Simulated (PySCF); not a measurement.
# How long does r²SCAN take for C7H11O2Tl?

C7H11O2Tl has 21 atoms, and is taken here as neutral and with spin multiplicity 1. A run at the r²SCAN level (207 basis functions) took 38 s in PySCF, on 4 threads of an Arm Neoverse V1, building on an earlier run. Every run below took under a minute.

Neighbour distances include: Tl–O 2.11 Å, Tl–C 2.45 Å, C–O 1.39 Å, C–C 1.40 to 1.49 Å. Single points with forces, computed with PySCF 2.14.0. Settings: Tl def2-SVP with ECP60, C def2-SVP, H def2-SVP, O def2-SVP (207 functions); density fitting; started from an earlier run. Each run used 4 threads of an Arm Neoverse V1.

| Method | Energy (hartree) | HOMO–LUMO gap (eV) | Dipole (D) | Wall time |
| --- | --- | --- | --- | --- |
| BP86 | −596.05494 | 1.96 | 0.66 | 22 s |
| r²SCAN | −595.74296 | 2.20 | 0.72 | 38 s |

No ratio is drawn from the two times, because of a start from an earlier run.

The r²SCAN run was launched with `OMP_NUM_THREADS=4 python run.py`.

Each time is the wall time of a single run on a shared host, where other jobs can slow it. Results belong to these settings; their convergence is not shown here.
